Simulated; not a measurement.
# The cost of calculations on C6H13N

C6H13N (SMILES CCCN1CC1C) has 20 atoms, and is taken here as neutral and with spin multiplicity 1. A run at the r²SCAN-D4/def2-SVP level (163 basis functions) finished in 2.4 s, on 4 threads of an Arm Neoverse V1.

Neighbour distances: C–N 1.44 Å, C–C 1.48 to 1.53 Å, C–H 1.08 to 1.10 Å. Single points, computed with an electronic-structure code. Each run used 4 threads of an Arm Neoverse V1.

| Method | Basis | Energy (hartree) | Wall time | Notes |
| --- | --- | --- | --- | --- |
| r²SCAN-D4 | def2-SVP (163 functions) | −290.77898 | 2.4 s | no search from other starts |
| HF | STO-3G (48 functions) | −285.71893 | 0.20 s |  |

No ratio is drawn from the two times, since the runs differ in settings.

The r²SCAN-D4/def2-SVP run was launched with `dft run input.yaml --threads 4 --pin off --max-ram 7830MiB --events-out events.jsonl --progress --plain --runs-dir runs`.

Times are wall-clock times, each measured once on a host shared with other jobs, which makes it rough. The times of the program are those of a development build of December 2026. Unless noted, its times include a search for a lower state from other starts. Results belong to these settings; their convergence is not shown here.
